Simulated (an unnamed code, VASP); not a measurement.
# Pt2Bi: results and run times by method

The system is a crystal of composition Pt2Bi. A run at the HSE06 level (6 atoms, 2×2×2 k mesh) needed 12 min in VASP, with 1 MPI rank on an AMD EPYC 7R13 (Zen 3).

Starting cell: 6 atoms, space group Fd-3m, edges of 5.066 Å, angles of 60°, 15.33 Å³ per atom. Relaxation of cell and atoms, computed with the unnamed code. Settings: plane waves to 500 eV with PAW; a 6×6×6 k mesh; no spin polarisation; r²SCAN. Result: relaxed volume 19.29 Å³/atom, no gap.

Another cell: 6 atoms, space group Fd-3m, edges of 5.398 Å, angles of 60°, 18.53 Å³ per atom. Single point, computed with VASP 6.6.1. Settings: plane waves to 400 eV with PAW (Bi_d, Pt); a 2×2×2 k mesh; no spin polarisation. HSE06 took 12 min with 1 MPI rank on an AMD EPYC 7R13 (Zen 3). Result: no gap, pressure 2.0 GPa.

The time of HSE06 includes a first step with PBE, which took 16 s. A busy host probably lengthened the run of HSE06.

Each step of the HSE06 run was launched with `mpirun -np 1 vasp_std > vasp.out`.

Each time is the wall time of a single run on a host shared with other jobs, which makes it rough. The unnamed code was a development build of December 2026. The 2×2×2 mesh is coarse, and a denser one would cost more. Results belong to these settings; their convergence is not shown here.
